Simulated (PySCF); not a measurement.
# The cost of calculations on CH3Br3GeO

CH3Br3GeO has 9 atoms, and is taken here as neutral and with spin multiplicity 1. A run at the CCSD(T)/def2-SVP level (171 basis functions) finished in 6.2 min in PySCF, on 2 threads of an Arm Neoverse V2. Every run below took under ten minutes.

Neighbour distances: Ge–Br 2.27 to 2.29 Å, Ge–O 1.75 Å, C–O 1.42 Å, C–H 1.09 Å. Single points, computed with PySCF 2.14.0. Settings: density fitting. Hardware for each run: 2 threads of an Arm Neoverse V2.

| Method | Basis | Energy (hartree) | Correlation energy (hartree) | HOMO–LUMO gap (eV) | Dipole (D) | Wall time | Notes |
| --- | --- | --- | --- | --- | --- | --- | --- |
| PBE-D4 | def2-TZVPP (296 functions) | −9913.21248 | – | 4.09 | 1.40 | 60 s |  |
| SVWN5 | def2-TZVPP (296 functions) | −9900.13860 | – | 3.94 | 1.46 | 46 s |  |
| r²SCAN-D4 | def2-TZVPP (296 functions) | −9914.70102 | – | 4.63 | 1.47 | 1.9 min |  |
| B3LYP-D4 | def2-TZVPP (296 functions) | −9914.95388 | – | 5.84 | 1.44 | 68 s |  |
| PBE0-D4 | def2-TZVPP (296 functions) | −9913.53810 | – | 6.41 | 1.42 | 67 s |  |
| ωB97M-V | def2-TZVPP (296 functions) | −9914.22452 | – | 10.58 | 1.41 | 3.1 min |  |
| PBE-QIDH | def2-TZVPP (296 functions) | −9912.13924 | – | – | – | 64 s | 53 frozen orbitals |
| MP2 | def2-TZVPP (296 functions) | −9908.43583 | −1.13431 | – | – | 31 s | 53 frozen orbitals |
| CCSD(T) | def2-SVP (171 functions) | −9906.91417 | −0.96895 | – | – | 6.2 min | 53 frozen orbitals |

At the same numerical settings on the same kind of machine, ωB97M-V/def2-TZVPP took about 3.1 times as long as PBE-D4/def2-TZVPP, PBE-QIDH/def2-TZVPP about 1.1 times and MP2/def2-TZVPP about 0.52 times. A ratio under one can come from fewer iterations or a quieter host. No ratio to PBE-D4/def2-TZVPP is drawn for CCSD(T)/def2-SVP, since the runs differ in settings.

The CCSD(T)/def2-SVP run was launched with `python input.py`.

Each time is the wall time of a single run on a shared host, where other jobs can slow it. The results hold for the settings shown, and need not be converged.
